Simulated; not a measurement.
What LDA and CCSD(T) cost for C2H4FNSe

C2H4FNSe (SMILES FC=NC[SeH]) has 9 atoms, and is taken here as neutral and with spin multiplicity 1. A run at the CCSD(T)/def2-TZVPP level (228 basis functions) needed 1.8 min, on 4 threads of an Intel Xeon Platinum 8259CL (Cascade Lake). Every run below took under five minutes.

Neighbour distances include: C–Se 1.96 Å, C–F 1.35 Å, C–N 1.24 to 1.44 Å, Se–H 1.47 Å. Single points, computed with an electronic-structure code. Hardware for each run: 4 threads of an Intel Xeon Platinum 8259CL (Cascade Lake).

Method      Basis                        Energy (hartree)  Correlation energy (hartree)  HOMO–LUMO gap (eV)  Dipole (D)  Wall time  Notes
LDA         def2-TZVPP (228 functions)   −2629.61694       –                             3.73                –           1.1 s
BLYP-D4     def2-TZVPP (228 functions)   −2634.83413       –                             3.79                –           1.9 s
B97M-V      def2-TZVPP (228 functions)   −2634.35348       –                             4.48                –           6.5 s
r²SCAN-D4   def2-TZVPP (228 functions)   −2634.70930       –                             4.28                1.39        3.8 s      also forces
HF          aug-cc-pVTZ (335 functions)  −2631.89845       –                             –                   –           3.4 s
HSE06-D4    def2-TZVPP (228 functions)   −2634.29730       –                             5.24                –           3.1 s
PBE0-D4     def2-TZVPP (228 functions)   −2634.30572       –                             6.02                –           2.8 s
r²SCAN0-D4  def2-TZVPP (228 functions)   −2634.66880       –                             6.30                –           3.8 s
B2PLYP      def2-TZVPP (228 functions)   −2634.29271       –                             –                   –           5.5 s      13 frozen orbitals
MP2         def2-QZVPP (437 functions)   −2633.33132       −1.41264                      –                   –           21 s       13 frozen orbitals
RPA@PBE     def2-TZVPP (228 functions)   −2633.42429       −1.62955                      –                   –           4.4 s      13 frozen orbitals
CCSD(T)     def2-TZVPP (228 functions)   −2632.97751       −1.11651                      –                   –           1.8 min    13 frozen orbitals

With matching settings and hardware, B2PLYP/def2-TZVPP took about 4.8 times as long as LDA/def2-TZVPP, RPA@PBE/def2-TZVPP about 3.8 times and CCSD(T)/def2-TZVPP about 93 times. No ratio to LDA/def2-TZVPP is drawn for r²SCAN-D4/def2-TZVPP or MP2/def2-QZVPP, since the runs differ in settings.

The CCSD(T)/def2-TZVPP run was launched with:
    dft run in.yaml --threads 4 --pin off --events-out ev --progress --plain --max-ram 10444MiB

Each time is the wall time of a single run on a host shared with other jobs, which makes it rough. The times of the program are those of a development build of December 2026. Unless noted, its times include a search for a lower state from other starts. The results hold for the settings shown, and need not be converged.
